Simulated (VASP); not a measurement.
# The cost of calculations on W3Pt12Se6

The system is an interface cell of composition W3Pt12Se6. A run at the r²SCAN level (21 atoms, 6×6×1 k mesh) took 1.9 h in VASP, with 1 MPI rank on an AMD EPYC (Zen 5).

Cell: 21 atoms, edges of 5.629, 5.629 and 24.762 Å, angles of 90°, 90° and 120°. Single point with forces, stress and fields on a grid, run with VASP 6.6.1. Settings: plane waves to 400 eV with PAW (Pt, Se, W_sv); a 9×9×1 k mesh; no spin polarisation. PBEsol-D4 took 49 min with 1 MPI rank on an AMD EPYC (Zen 5). Result: no gap, largest force 0.137 eV/Å.

Another structure of this composition: 21 atoms, edges of 5.739, 5.739 and 24.809 Å, angles of 90°, 90° and 120°. Single point with forces and stress, computed with VASP 6.6.1. Settings: plane waves to 440 eV with PAW (Pt, Se, W_sv); a 6×6×1 k mesh; no spin polarisation. r²SCAN took 1.9 h with 1 MPI rank on an AMD EPYC (Zen 5). Result: no gap, largest force 0.277 eV/Å.

The time of r²SCAN includes a first step with PBE, which took 25 min.

Each step of the r²SCAN run was launched with `mpirun -np 1 vasp_std > vasp.out`.

Each time is the wall time of a single run on a shared host, where other jobs can slow it. The results hold for the settings shown, and need not be converged.
